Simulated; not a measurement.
# C6H7ClO2 at 2 levels of theory: results, times and hardware

C6H7ClO2 (SMILES CC=COC(=O)C=CCl) has 16 atoms, and is taken here as neutral and with spin multiplicity 1. A run at the r²SCAN-D4/def2-SVP level (165 basis functions) needed 2.3 s, on 4 threads of an Arm Neoverse V1.

Neighbour distances: C–Cl 1.70 Å, C–O 1.20 to 1.38 Å, C–C 1.32 to 1.49 Å, C–H 1.08 to 1.09 Å. Single points, run with an electronic-structure code. Each run used 4 threads of an Arm Neoverse V1.

| Method | Basis | Energy (hartree) | Wall time | Notes |
| --- | --- | --- | --- | --- |
| r²SCAN-D4 | def2-SVP (165 functions) | −842.79050 | 2.3 s | no search from other starts |
| HF | STO-3G (56 functions) | −830.67844 | 0.26 s |  |

No ratio is drawn from the two times, since the runs differ in settings.

The r²SCAN-D4/def2-SVP run was launched with `dft run input.yaml --threads 4 --pin off --max-ram 7830MiB --events-out events.jsonl --progress --plain --runs-dir runs`.

Each time is the wall time of a single run on a shared host, where other jobs can slow it. The times of the program are those of a development build of December 2026. Unless noted, its times include a search for a lower state from other starts. The results hold for the settings shown, and need not be converged.
